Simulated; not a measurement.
How long does PBE0 take for OsSO3?

OsSO3 has 5 atoms, and is taken here with a charge of −1 and with spin multiplicity 2. A run at the PBE0-D4/def2-TZVPD level (209 basis functions) took 14 s, on 4 threads of an Intel Xeon Platinum 8259CL (Cascade Lake), building on an earlier run. Every run below took under a minute.

Neighbour distances: Os–S 2.12 Å, Os–O 1.71 Å. Single points, computed with an electronic-structure code. Settings: def2-TZVPD (209 functions); unrestricted; no search from other starts; core potential; started from an earlier run. Hardware for each run: 4 threads of an Intel Xeon Platinum 8259CL (Cascade Lake).

Method     Energy (hartree)  Wall time
PBE-D4     −714.51502        8.5 s
r²SCAN-D4  −714.75400        15 s
PBE0-D4    −714.42067        14 s

No ratio to PBE-D4 is drawn for r²SCAN-D4 or PBE0-D4, because of a start from an earlier run. The highest filled level lies above zero in at least one run, where the extra charge is then held only by the finite basis.

The PBE0-D4 run was launched with:
    dft run in.yaml --threads 4 --pin off --events-out ev --progress --plain --max-ram 3916MiB

Each time is the wall time of a single run on a host shared with other jobs, which makes it rough. The times of the program are those of a development build of December 2026. The results hold for the settings shown, and need not be converged.
